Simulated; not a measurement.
# The cost of calculations on SnGeNH5F

SnGeNH5F has 9 atoms, and is taken here with a charge of +1 and with spin multiplicity 1. A run at the CCSD(T)/def2-SVP level (111 basis functions) took 16 s, on 2 threads of an Intel Xeon Platinum 8375C (Ice Lake). Every run below took under a minute.

Neighbour distances include: Sn–Ge 3.14 Å, Sn–F 2.01 Å, Ge–N 2.11 Å, Ge–H 1.71 Å. Single points, computed with an electronic-structure code. Settings: core potential. Each run used 2 threads of an Intel Xeon Platinum 8375C (Ice Lake).
- MP2 (def2-TZVPP, 230 functions; 15 frozen orbitals): 6.9 s; energy −2446.45083 hartree, correlation energy −1.03756 hartree
- CCSD(T) (def2-SVP, 111 functions; 15 frozen orbitals): 16 s; energy −2445.68796 hartree, correlation energy −0.74326 hartree

No cost ratio is given, since the runs differ in settings.

Another geometry was used too. Neighbour distances include: Sn–Ge 2.88 Å, Sn–F 2.06 Å, Ge–N 2.11 Å, Ge–H 1.57 to 1.76 Å. Single point, computed with an electronic-structure code. Settings: def2-SVP (111 functions); no search from other starts; core potential. r²SCAN-D4 took 1.6 s on 2 threads of an Intel Xeon Platinum 8375C (Ice Lake). Result: energy −2448.32332 hartree, HOMO–LUMO gap 3.20 eV.

The CCSD(T)/def2-SVP run was launched with `dft run input.yaml --threads 2 --pin off --max-ram 4350MiB --events-out events.jsonl --progress --plain --runs-dir runs`.

Each time is the wall time of a single run on a host shared with other jobs, which makes it rough. The times of the program are those of a development build of December 2026. Unless noted, its times include a search for a lower state from other starts. Results belong to these settings; their convergence is not shown here.
